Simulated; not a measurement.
# Si2HO3F: results and run times by method

Si2HO3F (SMILES O=[Si](O)O[Si]F) has 7 atoms, and is taken here as neutral and with spin multiplicity 1. A run at the r²SCAN-D4/def2-SVP level (97 basis functions) took 3.9 s, on 1 thread of an Arm Neoverse V2.

Neighbour distances: Si–F 1.63 Å, Si–O 1.50 to 1.62 Å, O–H 0.95 Å. Single points, computed with an electronic-structure code. Each run used 1 thread of an Arm Neoverse V2.

| Method | Basis | Energy (hartree) | HOMO–LUMO gap (eV) | Wall time | Notes |
| --- | --- | --- | --- | --- | --- |
| r²SCAN-D4 | def2-SVP (97 functions) | −904.62536 | 4.26 | 3.9 s | no search from other starts |
| HF | STO-3G (39 functions) | −891.34916 | – | 0.28 s |  |

No cost ratio is given, since the runs differ in settings.

The r²SCAN-D4/def2-SVP run was launched with `dft run input.yaml --threads 1 --pin off --max-ram 2610MiB --events-out events.jsonl --progress --plain --runs-dir runs`.

Each time is the wall time of a single run on a host shared with other jobs, which makes it rough. The program was a development build of December 2026, and later builds may differ in speed. Unless noted, its times include a search for a lower state from other starts. The results hold for the settings shown, and need not be converged.
